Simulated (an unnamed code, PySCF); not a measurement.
# How long does CCSD(T) take for CH4AlNS?

CH4AlNS has 8 atoms, and is taken here as neutral and with spin multiplicity 1. A run at the CCSD(T)/def2-TZVPP level (202 basis functions) finished in 22 s in the unnamed code, on 2 threads of an Intel Xeon 6975P-C (Granite Rapids).

Neighbour distances include: Al–S 2.17 Å, C–S 1.85 Å, Al–N 1.77 Å, Al–C 2.44 Å. Single points, computed with the unnamed code. Settings: def2-TZVPP (202 functions). Each one ran with 2 threads of an Intel Xeon 6975P-C (Granite Rapids).

| Method | Energy (hartree) | Correlation energy (hartree) | HOMO–LUMO gap (eV) | Wall time | Notes |
| --- | --- | --- | --- | --- | --- |
| PBE-D4 | −735.56799 | – | – | 1.6 s |  |
| r²SCAN-D4 | −735.88241 | – | – | 2.6 s |  |
| B3LYP-D4 | −736.04059 | – | – | 2.1 s |  |
| PBE0-D4 | −735.63044 | – | 6.35 | 2.5 s |  |
| ωB97M-V | −735.91235 | – | – | 5.5 s |  |
| CCSD(T) | −734.88574 | −0.68942 | – | 22 s | 12 frozen orbitals |

With matching settings and hardware, r²SCAN-D4 took about 1.6 times as long as PBE-D4, ωB97M-V about 3.4 times and CCSD(T) about 13 times.

Another geometry was used too. Neighbour distances include: Al–S 2.17 Å, C–S 1.85 Å, Al–N 1.76 Å, Al–C 2.44 Å. Single point, computed with PySCF 2.14.0. Settings: 6-311++G(2d,2p) (164 functions), MP2 (12 frozen orbitals). Result: energy −734.74172 hartree, correlation energy −0.55873 hartree.

The CCSD(T)/def2-TZVPP run was launched with `dft run in.yaml --threads 2 --pin off --events-out ev --progress --plain --max-ram 4352MiB`.

Times are wall-clock times, each measured once on a shared host, where other jobs can slow it. The unnamed code was a development build of December 2026, and later builds may differ in speed. Unless noted, its times include a search for a lower state from other starts. Results belong to these settings; their convergence is not shown here.
